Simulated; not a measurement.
# The cost of calculations on Li3AlH6

The system is a crystal of composition Li3AlH6. A run at the r²SCAN level (10 atoms, 6×6×6 k mesh) needed 44 s, on 4 threads of an Arm Neoverse V1. Every run below took under a minute.

Cell: 10 atoms, space group R3, edges of 5.103 Å, angles of 55.8°, 8.49 Å³ per atom. Single points with forces, stress, bands on a path, DOS, Bader charges and populations, computed with an electronic-structure code. Settings: a 6×6×6 k mesh; no spin polarisation. Each run used 4 threads of an Arm Neoverse V1.

| Method | Basis | Gap (eV) | Pressure (GPa) | Largest force (eV/Å) | Wall time | Notes |
| --- | --- | --- | --- | --- | --- | --- |
| LDA | PAW, 420 eV | 3.48 | −2.5 | 0.044 | 32 s | also fields on a grid |
| PBE | PAW, 420 eV | 3.83 | 0.0 | 0.006 | 32 s | also fields on a grid |
| r²SCAN | PAW, 500 eV | 4.42 | −0.8 | 0.103 | 44 s |  |

No ratio to PBE is drawn for r²SCAN, since the runs differ in settings.

The r²SCAN run was launched with `dft run input.yaml --threads 4 --pin off --max-ram 8192MiB --backend cpu --events-out ev --progress --plain --runs-dir out`.

Times are wall-clock times, each measured once on a host shared with other jobs, which makes it rough. The program was a development build of December 2026, and later builds may differ in speed. Gaps are read on the k mesh, which can miss the band edges. Results belong to these settings; their convergence is not shown here.
